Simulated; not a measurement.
Timings for TaSiH3: PBE, CCSDT(Q) and more

TaSiH3 has 5 atoms, and is taken here as neutral and with spin multiplicity 7, which need not be its ground state. A run at the CCSDT(Q)/def2-SVP level (65 basis functions) took 15 s, on one NVIDIA H100 GPU and 2 threads of an AMD EPYC 7R13 (Zen 3). Every run below took under a minute.

Neighbour distances: Ta–Si 2.69 Å, Si–H 1.49 Å. Single points, computed with an electronic-structure code. Settings: def2-SVP (65 functions); unrestricted; core potential.

Method    Energy (hartree)  Correlation energy (hartree)  Wall time  Hardware                                            Notes
LDA       −346.62232        –                             4.0 s      1 thread, AMD EPYC 7R13 (Zen 3)
PBE       −347.82603        –                             8.5 s      1 thread, AMD EPYC 7R13 (Zen 3)
r²SCAN    −347.96698        –                             20 s       1 thread, AMD EPYC 7R13 (Zen 3)
HF        −346.79813        –                             3.9 s      1 thread, AMD EPYC 7R13 (Zen 3)
B3LYP     −347.98598        –                             4.8 s      1 thread, AMD EPYC 7R13 (Zen 3)
PBE0      −347.82027        –                             4.2 s      1 thread, AMD EPYC 7R13 (Zen 3)
ωB97M-V   −347.81517        –                             26 s       1 thread, AMD EPYC 7R13 (Zen 3)
B2PLYP    −347.61089        –                             6.0 s      1 thread, AMD EPYC 7R13 (Zen 3)                     9 frozen orbitals
RPA@PBE   −347.11465        −0.34501                      14 s       1 thread, AMD EPYC 7R13 (Zen 3)                     9 frozen orbitals
CCSD(T)   −346.98033        −0.18221                      41 s       1 thread, AMD EPYC 7R13 (Zen 3)                     9 frozen orbitals
CCSDT(Q)  −346.98157        −0.18344                      15 s       1 × NVIDIA H100 + 2 threads, AMD EPYC 7R13 (Zen 3)  9 frozen orbitals

No ratio to PBE is drawn for the higher levels, because of different hardware or searches for a lower state. CCSDT(Q) lies 1.24 millihartree below CCSD(T).

The CCSDT(Q) run was launched with:
    dft run in.yaml --threads 2 --pin off --events-out ev --progress --plain --max-ram 24576MiB --backend cuda --devices 0, --max-vram 18GiB

Times are wall-clock times, each measured once on a host shared with other jobs, which makes it rough. Other jobs may have used the GPU too. The times of the program are those of a development build of December 2026. Unless noted, its times include a search for a lower state from other starts. Results belong to these settings; their convergence is not shown here.
